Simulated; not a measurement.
# Ga46CN48: results and run times by method

The system is a supercell of composition Ga46CN48 with a charge of +1 per cell. A run at the HSE06 level (95 atoms, 1×1×1 shifted k mesh) finished in 2.4 min, on one NVIDIA H100 GPU and 11 threads of an AMD EPYC 7R13 (Zen 3).

Cell: 95 atoms, edges of 9.548, 11.025 and 10.371 Å, angles of 90°, 11.49 Å³ per atom. Single point with forces, populations and analysis of states, computed with an electronic-structure code. Settings: plane waves to 420 eV with PAW; a 1×1×1 shifted k mesh; spin-polarised; symmetry off. HSE06 took 2.4 min on one NVIDIA H100 GPU and 11 threads of an AMD EPYC 7R13 (Zen 3). Result: gap 1.21 eV, largest force 0.534 eV/Å, net moment 3.00 μB.

The forces show that the atoms are well away from equilibrium.

Starting cell: 95 atoms, edges of 9.548, 11.025 and 10.371 Å, angles of 90°, 11.49 Å³ per atom. Its atoms' positions may differ from those above. Relaxation of the atoms, run with an electronic-structure code. Further output: populations. Settings: plane waves to 420 eV with PAW; a 1×1×1 shifted k mesh; spin-polarised; symmetry off. PBEsol took 52 s on one NVIDIA H100 GPU and 11 threads of an AMD EPYC 7R13 (Zen 3). Result: gap 0.40 eV, net moment 3.00 μB.

The HSE06 run was launched with `dft run in.yaml --threads 11 --pin off --max-ram 161500MiB --runs-dir r --events-out ev --progress --plain --backend cuda --devices 0, --max-vram 75GiB`.

Each time is the wall time of a single run on a shared host, where other jobs can slow it. Other jobs may have used the GPU too. The program was a development build of December 2026, and later builds may differ in speed. With spin, its times can include a search for a lower state. Gaps lie between the cell's highest filled and lowest empty level on the k mesh. The results hold for the settings shown, and need not be converged.
